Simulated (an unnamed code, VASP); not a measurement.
# What r²SCAN cost for TlB3P4

The system is a crystal of composition TlB3P4. A relaxation of cell and atoms at the r²SCAN+rVV10 level (8 atoms, 4×8×4 k mesh) needed 1.7 min in the unnamed code, on 4 threads of an Arm Neoverse V1.

Starting cell: 8 atoms, space group Pm, edges of 5.703, 3.274 and 6.214 Å, angles of 90°, 89.9° and 90°, 14.50 Å³ per atom. Relaxation of cell and atoms, computed with the unnamed code. Settings: plane waves to 500 eV with PAW; a 4×8×4 k mesh; no spin polarisation. r²SCAN+rVV10 took 1.7 min on 4 threads of an Arm Neoverse V1. Result: relaxed volume 14.76 Å³/atom, no gap.

The cell is the same as at the start above. Single point with forces and stress, computed with VASP 6.6.1. Settings: plane waves to 500 eV with PAW (B, P, Tl_d); a 4×6×4 k mesh; no spin polarisation; PBEsol. Result: no gap, pressure 0.0 GPa, largest force 0.014 eV/Å.

The r²SCAN+rVV10 run was launched with `dft run input.yaml --threads 4 --pin off --max-ram 4608MiB --backend cpu --events-out ev --progress --plain --runs-dir out`.

Each time is the wall time of a single run on a host shared with other jobs, which makes it rough. The unnamed code was a development build of December 2026, and later builds may differ in speed. Results belong to these settings; their convergence is not shown here.
